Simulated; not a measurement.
# Timings for WSe2: PBE, PBE0 and more

WSe2 has 3 atoms, and is taken here as neutral and with spin multiplicity 3, which need not be its ground state. A run at the PBE0-D4/def2-TZVP level (136 basis functions) took 7.0 s, on 4 threads of an Intel Xeon Platinum 8488C (Sapphire Rapids). Every run below took under ten seconds.

Neighbour distances: W–Se 2.37 Å, Se–Se 2.31 Å. Single points, run with an electronic-structure code. Settings: def2-TZVP (136 functions); unrestricted; no search from other starts; core potential. Each run used 4 threads of an Intel Xeon Platinum 8488C (Sapphire Rapids).

| Method | Energy (hartree) | Wall time | Notes |
| --- | --- | --- | --- |
| PBE-D4 | −4869.47382 | 2.1 s | started from an earlier run |
| r²SCAN-D4 | −4870.15885 | 9.0 s | started from an earlier run |
| PBE0-D4 | −4869.56704 | 7.0 s |  |

No ratio to PBE-D4 is drawn for r²SCAN-D4 or PBE0-D4, because of different settings or a start from an earlier run. ⟨S²⟩ of the unrestricted determinant reaches 2.68, against 2.00 for a pure spin state.

The PBE0-D4 run was launched with `dft run in.yaml --threads 4 --pin off --events-out ev --progress --plain --max-ram 3916MiB`.

Times are wall-clock times, each measured once on a host shared with other jobs, which makes it rough. The times of the program are those of a development build of December 2026. The results hold for the settings shown, and need not be converged.
